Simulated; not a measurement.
Timings for C2H7Al2: HF and r²SCAN

C2H7Al2 has 11 atoms, and is taken here with a charge of +1 and with spin multiplicity 1. A run at the r²SCAN-D4/def2-SVP level (99 basis functions) needed 1.8 s, on 2 threads of an Arm Neoverse V2.

Neighbour distances include: Al–Al 2.80 Å, Al–C 2.12 to 2.13 Å, C–C 1.36 Å, Al–H 1.54 Å. Single points, run with an electronic-structure code. Each run used 2 threads of an Arm Neoverse V2.

Method     Basis                    Energy (hartree)  Wall time  Notes
r²SCAN-D4  def2-SVP (99 functions)  −564.62407        1.8 s      no search from other starts
HF         STO-3G (35 functions)    −556.69730        0.12 s

No ratio is drawn from the two times, since the runs differ in settings.

The r²SCAN-D4/def2-SVP run was launched with:
    dft run input.yaml --threads 2 --pin off --max-ram 4350MiB --events-out events.jsonl --progress --plain --runs-dir runs

Times are wall-clock times, each measured once on a shared host, where other jobs can slow it. The times of the program are those of a development build of December 2026. Unless noted, its times include a search for a lower state from other starts. Results belong to these settings; their convergence is not shown here.
